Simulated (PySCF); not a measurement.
C8H12P: results and run times by method

C8H12P (SMILES CC=C[PH+]1C=CCC=C1) has 21 atoms, and is taken here with a charge of +1 and with spin multiplicity 1. An NMR calculation at the PBE0/pcSseg-1 level (220 basis functions) needed 73 s in PySCF, on 1 thread of an Arm Neoverse N1. Every run below took under five minutes.

Neighbour distances: C–P 1.78 Å, C–C 1.34 to 1.49 Å, P–H 1.41 Å, C–H 1.09 to 1.11 Å. NMR calculations, computed with PySCF 2.14.0 (with in-house routines). Settings: pcSseg-1 (220 functions); density fitting. Each one ran with 1 thread of an Arm Neoverse N1.

Method  Mean C shielding (ppm)  Mean H shielding (ppm)  HOMO–LUMO gap (eV)  Wall time  Notes
B97-2   75.7                    26.17                   6.37                69 s
PBE0    73.8                    26.02                   6.68                73 s       continuum solvent, cyclohexane

No cost ratio is given, since the runs differ in settings.

Each time is the wall time of a single run on a host shared with other jobs, which makes it rough. The results hold for the settings shown, and need not be converged.
